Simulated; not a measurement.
# What PBE and r²SCAN cost for TiAl2

The system is a crystal of composition TiAl2. A relaxation of cell and atoms at the r²SCAN level (12 atoms, 14×14×14 k mesh) took 4.5 min, on 4 threads of an Arm Neoverse V1.

Starting cell: 12 atoms, space group I4_1/amd, edges of 12.395 Å, angles of 161.7°, 161.7° and 26°, 15.69 Å³ per atom. Relaxations of cell and atoms, computed with an electronic-structure code. Settings: a 14×14×14 k mesh; no spin polarisation.

| Method | Basis | Relaxed volume (Å³/atom) | Gap (eV) | Wall time | Hardware |
| --- | --- | --- | --- | --- | --- |
| PBE | PAW, 420 eV | 15.95 | none | 17 min | 1 thread, Intel Xeon Platinum 8259CL (Cascade Lake) |
| r²SCAN | PAW, 500 eV | 15.70 | none | 4.5 min | 4 threads, Arm Neoverse V1 |

No ratio is drawn from the two times, since the runs differ in hardware and settings.

The r²SCAN run was launched with `dft run input.yaml --threads 4 --pin off --max-ram 8192MiB --backend cpu --events-out ev --progress --plain --runs-dir out`.

Times are wall-clock times, each measured once on a host shared with other jobs, which makes it rough. The times of the program are those of a development build of December 2026. The results hold for the settings shown, and need not be converged.
